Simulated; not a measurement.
# How long does r²SCAN take for K2ZrN6H12?

The system is a periodic cell of composition K2ZrN6H12. A run at the r²SCAN level (42 atoms, 5×5×5 k mesh) needed 56 s, on 1 thread of an AMD EPYC 9R45 (Zen 5). Every run below took under a minute.

Cell: 42 atoms, space group R-3c, edges of 12.123 Å, angles of 33°, 11.22 Å³ per atom. Single points with forces, stress, populations and field gradients, computed with an electronic-structure code. Settings: a 5×5×5 k mesh; no spin polarisation. Each run used 1 thread of an AMD EPYC 9R45 (Zen 5).
- PBE (plane waves to 420 eV with PAW): 30 s; gap 2.59 eV, pressure −0.8 GPa, largest force 0.137 eV/Å
- r²SCAN (plane waves to 500 eV with PAW): 56 s; gap 3.11 eV, pressure −2.9 GPa, largest force 0.302 eV/Å

No cost ratio is given, since the runs differ in settings.

The r²SCAN run was launched with `dft run input.yaml --threads 1 --pin off --max-ram 2560MiB --backend cpu --events-out ev --progress --plain --runs-dir out`.

Times are wall-clock times, each measured once on a shared host, where other jobs can slow it. The program was a development build of December 2026, and later builds may differ in speed. Gaps are read on the k mesh, which can miss the band edges. Results belong to these settings; their convergence is not shown here.
